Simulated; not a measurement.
CH8OSSi2 at 8 levels of theory: results, times and hardware

CH8OSSi2 (SMILES C[Si](O)([SiH3])S) has 13 atoms, and is taken here as neutral and with spin multiplicity 1. A run at the CCSD(T)/def2-TZVPP level (300 basis functions) finished in 4.6 min, on 4 threads of an Arm Neoverse V2.

Neighbour distances include: Si–S 2.15 Å, Si–Si 2.34 Å, Si–O 1.65 Å, Si–C 1.86 Å. Single points, run with an electronic-structure code. Each one ran with 4 threads of an Arm Neoverse V2.

Method     Basis                       Energy (hartree)  Correlation energy (hartree)  HOMO–LUMO gap (eV)  Dipole (D)  Wall time  Notes
PBE-D4     def2-TZVPP (300 functions)  −1094.89062       –                             5.40                1.16        3.0 s      also forces
r²SCAN-D4  def2-TZVPP (300 functions)  −1095.35755       –                             5.96                1.17        6.0 s      also forces
PBE0-D4    def2-TZVPP (300 functions)  −1094.99150       –                             7.44                –           4.1 s
ωB97M-V    def2-TZVPP (300 functions)  −1095.37405       –                             11.24               1.15        16 s       also forces
ωB97X-V    def2-TZVPP (300 functions)  −1095.30911       –                             11.75               –           11 s
B2PLYP     def2-TZVPP (300 functions)  −1095.03546       –                             –                   –           8.0 s      17 frozen orbitals
MP2        def2-QZVPP (564 functions)  −1093.91274       −0.91294                      –                   –           30 s       17 frozen orbitals
CCSD(T)    def2-TZVPP (300 functions)  −1093.91199       −0.94703                      –                   –           4.6 min    17 frozen orbitals

On like hardware and at like settings, r²SCAN-D4/def2-TZVPP took about 2.0 times as long as PBE-D4/def2-TZVPP, and ωB97M-V/def2-TZVPP about 5.3 times. No ratio to PBE-D4/def2-TZVPP is drawn for the other higher levels, since the runs differ in settings.

The CCSD(T)/def2-TZVPP run was launched with:
    dft run in.yaml --threads 4 --pin off --events-out ev --progress --plain --max-ram 10444MiB

Times are wall-clock times, each measured once on a host shared with other jobs, which makes it rough. The times of the program are those of a development build of December 2026. Unless noted, its times include a search for a lower state from other starts. Results belong to these settings; their convergence is not shown here.
